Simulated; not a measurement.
# The cost of calculations on GaAlSi2H3

GaAlSi2H3 has 7 atoms, and is taken here with a charge of +1 and with spin multiplicity 1. A run at the CCSD(T)/def2-SVP level (101 basis functions) needed 5.7 s, on 1 thread of an AMD EPYC 9R45 (Zen 5). Every run below took under ten seconds.

Neighbour distances include: Ga–Si 2.77 Å, Si–Si 2.19 Å, Al–Si 2.33 to 2.50 Å, Si–H 1.49 to 1.57 Å. Single points, computed with an electronic-structure code. Each run used 1 thread of an AMD EPYC 9R45 (Zen 5).

| Method | Basis | Energy (hartree) | Correlation energy (hartree) | HOMO–LUMO gap (eV) | Wall time | Notes |
| --- | --- | --- | --- | --- | --- | --- |
| PBE0 | def2-TZVPD (210 functions) | −2747.20141 | – | 4.03 | 6.9 s | also forces |
| MP2 | def2-TZVPP (216 functions) | −2745.01485 | −0.48887 | – | 7.5 s | 24 frozen orbitals |
| CCSD(T) | def2-SVP (101 functions) | −2744.47352 | −0.48370 | – | 5.7 s | 24 frozen orbitals |

No ratio to PBE0/def2-TZVPD is drawn for MP2/def2-TZVPP or CCSD(T)/def2-SVP, since the runs differ in settings.

The CCSD(T)/def2-SVP run was launched with `dft run input.yaml --threads 1 --pin off --max-ram 2610MiB --events-out events.jsonl --progress --plain --runs-dir runs`.

Times are wall-clock times, each measured once on a host shared with other jobs, which makes it rough. The times of the program are those of a development build of December 2026. Unless noted, its times include a search for a lower state from other starts. The results hold for the settings shown, and need not be converged.
